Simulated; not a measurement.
# CH7FOSi2 at 8 levels of theory: results, times and hardware

CH7FOSi2 (SMILES F[SiH2]OC[SiH3]) has 12 atoms, and is taken here as neutral and with spin multiplicity 1. A run at the CCSD(T)/def2-TZVPP level (275 basis functions) finished in 4.2 min, on 4 threads of an Arm Neoverse V1.

Neighbour distances include: Si–F 1.60 Å, Si–O 1.63 Å, Si–C 1.89 Å, C–O 1.42 Å. Single points, run with an electronic-structure code. Each one ran with 4 threads of an Arm Neoverse V1.

| Method | Basis | Energy (hartree) | Correlation energy (hartree) | HOMO–LUMO gap (eV) | Dipole (D) | Wall time | Notes |
| --- | --- | --- | --- | --- | --- | --- | --- |
| PBE-D4 | def2-TZVPP (275 functions) | −796.03277 | – | 6.61 | 1.13 | 3.0 s | also forces |
| r²SCAN-D4 | def2-TZVPP (275 functions) | −796.41360 | – | 7.34 | 1.18 | 6.0 s | also forces |
| PBE0-D4 | def2-TZVPP (275 functions) | −796.10089 | – | 8.88 | – | 3.8 s |  |
| ωB97M-V | def2-TZVPP (275 functions) | −796.44994 | – | 12.76 | 1.24 | 14 s | also forces |
| ωB97X-V | def2-TZVPP (275 functions) | −796.40988 | – | 13.25 | – | 9.5 s |  |
| B2PLYP | def2-TZVPP (275 functions) | −796.19017 | – | – | – | 6.5 s | 13 frozen orbitals |
| MP2 | def2-QZVPP (521 functions) | −795.33644 | −0.97955 | – | – | 28 s | 13 frozen orbitals |
| CCSD(T) | def2-TZVPP (275 functions) | −795.31334 | −0.98579 | – | – | 4.2 min | 13 frozen orbitals |

With matching settings and hardware, r²SCAN-D4/def2-TZVPP took about 2.0 times as long as PBE-D4/def2-TZVPP, and ωB97M-V/def2-TZVPP about 4.7 times. No ratio to PBE-D4/def2-TZVPP is drawn for the other higher levels, since the runs differ in settings.

The CCSD(T)/def2-TZVPP run was launched with `dft run in.yaml --threads 4 --pin off --events-out ev --progress --plain --max-ram 10444MiB`.

Times are wall-clock times, each measured once on a host shared with other jobs, which makes it rough. The times of the program are those of a development build of December 2026. Unless noted, its times include a search for a lower state from other starts. The results hold for the settings shown, and need not be converged.
